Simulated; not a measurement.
# Timings for C7H10O2: PBE, CCSD(T) and more

C7H10O2 (SMILES CCC#CC(=O)OCC) has 19 atoms, and is taken here as neutral and with spin multiplicity 1. A run at the CCSD(T)/cc-pVDZ level (167 basis functions) took 3.1 min, on 4 threads of an AMD EPYC 7R43 (Zen 3).

Neighbour distances: C–O 1.21 to 1.45 Å, C–C 1.20 to 1.53 Å, C–H 1.09 Å. Single points, run with an electronic-structure code. Hardware for each run: 4 threads of an AMD EPYC 7R43 (Zen 3).

| Method | Basis | Energy (hartree) | Dipole (D) | Wall time | Notes |
| --- | --- | --- | --- | --- | --- |
| PBE-D4 | def2-TZVPP | −422.82092 | 2.37 | 11 s | also forces |
| r²SCAN-D4 | def2-TZVPP | −423.09321 | 2.46 | 18 s | also forces |
| B3LYP-D4 | def2-TZVPP | −423.36209 | 2.43 | 24 s | also forces |
| PBE0-D4 | def2-TZVPP | −422.84453 | 2.45 | 22 s | also forces |
| ωB97M-V | def2-TZVPP | −423.15762 | 2.41 | 45 s | also forces |
| B2PLYP | def2-TZVPP | −422.98512 | – | 35 s |  |
| MP2 | cc-pVTZ (401 functions) | −422.33803 | – | 27 s |  |
| CCSD(T) | cc-pVDZ (167 functions) | −422.02957 | – | 3.1 min |  |

At the same numerical settings on the same kind of machine, r²SCAN-D4/def2-TZVPP took about 1.6 times as long as PBE-D4/def2-TZVPP, and ωB97M-V/def2-TZVPP about 4.0 times. No ratio to PBE-D4/def2-TZVPP is drawn for B2PLYP/def2-TZVPP, MP2/cc-pVTZ or CCSD(T)/cc-pVDZ, since the runs differ in settings.

The CCSD(T)/cc-pVDZ run was launched with `dft run input.yaml --threads 4 --pin off --max-ram 11264MiB --backend cpu --events-out ev --progress --plain --runs-dir out`.

Times are wall-clock times, each measured once on a host shared with other jobs, which makes it rough. The times of the program are those of a development build of December 2026. Unless noted, its times include a search for a lower state from other starts. The results hold for the settings shown, and need not be converged.
